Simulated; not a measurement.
Timings for Si3H7OCl: PBE, CCSD(T) and more

Si3H7OCl (SMILES O[SiH2][SiH]([SiH3])Cl) has 12 atoms, and is taken here as neutral and with spin multiplicity 1. A run at the CCSD(T)/def2-TZVPP level (297 basis functions) needed 4.1 min, on 4 threads of an Arm Neoverse V2. Every run below took under five minutes.

Neighbour distances include: Si–Cl 2.09 Å, Si–Si 2.34 to 2.35 Å, Si–O 1.65 Å, Si–H 1.48 to 1.49 Å. Single points, computed with an electronic-structure code. Each one ran with 4 threads of an Arm Neoverse V2.

Method     Basis                       Energy (hartree)  Correlation energy (hartree)  HOMO–LUMO gap (eV)  Dipole (D)  Wall time  Notes
PBE-D4     def2-TZVPP (297 functions)  −1407.55872       –                             4.46                0.76        3.0 s      also forces
r²SCAN-D4  def2-TZVPP (297 functions)  −1408.13193       –                             4.96                0.84        6.0 s      also forces
B3LYP-D4   def2-TZVPP (297 functions)  −1408.37899       –                             6.09                0.94        7.0 s      also forces
PBE0-D4    def2-TZVPP (297 functions)  −1407.68609       –                             6.44                –           4.6 s
ωB97X-V    def2-TZVPP (297 functions)  −1408.04771       –                             10.70               –           11 s
B2PLYP     def2-TZVPP (297 functions)  −1407.72931       –                             –                   –           7.0 s      21 frozen orbitals
MP2        def2-QZVPP (547 functions)  −1406.32256       −0.86874                      –                   –           27 s       21 frozen orbitals
CCSD(T)    def2-TZVPP (297 functions)  −1406.31571       −0.90543                      –                   –           4.1 min    21 frozen orbitals

At the same numerical settings on the same kind of machine, r²SCAN-D4/def2-TZVPP took about 2.0 times as long as PBE-D4/def2-TZVPP, and B3LYP-D4/def2-TZVPP about 2.4 times. No ratio to PBE-D4/def2-TZVPP is drawn for the other higher levels, since the runs differ in settings.

The CCSD(T)/def2-TZVPP run was launched with:
    dft run in.yaml --threads 4 --pin off --events-out ev --progress --plain --max-ram 10444MiB

Each time is the wall time of a single run on a host shared with other jobs, which makes it rough. The times of the program are those of a development build of December 2026. Unless noted, its times include a search for a lower state from other starts. Results belong to these settings; their convergence is not shown here.
